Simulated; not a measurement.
# What PBE and PBE0 cost for Sn3H5

Sn3H5 has 8 atoms, and is taken here with a charge of −1 and with spin multiplicity 1. A run at the PBE0-D4/def2-TZVPD level (213 basis functions) took 4.0 s, on 4 threads of an Arm Neoverse V1. Every run below took under ten seconds.

Neighbour distances: Sn–Sn 2.92 to 3.44 Å, Sn–H 1.74 to 1.98 Å. Single points, computed with an electronic-structure code. Settings: def2-TZVPD (213 functions); no search from other starts; core potential. Each run used 4 threads of an Arm Neoverse V1.

| Method | Energy (hartree) | HOMO–LUMO gap (eV) | Wall time | Notes |
| --- | --- | --- | --- | --- |
| PBE-D4 | −645.97015 | 2.05 | 2.6 s | started from an earlier run |
| r²SCAN-D4 | −646.21718 | 2.39 | 5.5 s | started from an earlier run |
| PBE0-D4 | −645.99595 | 3.30 | 4.0 s |  |

No ratio to PBE-D4 is drawn for r²SCAN-D4 or PBE0-D4, because of different settings or a start from an earlier run.

The PBE0-D4 run was launched with `dft run in.yaml --threads 4 --pin off --events-out ev --progress --plain --max-ram 4787MiB`.

Times are wall-clock times, each measured once on a host shared with other jobs, which makes it rough. The program was a development build of December 2026, and later builds may differ in speed. The results hold for the settings shown, and need not be converged.
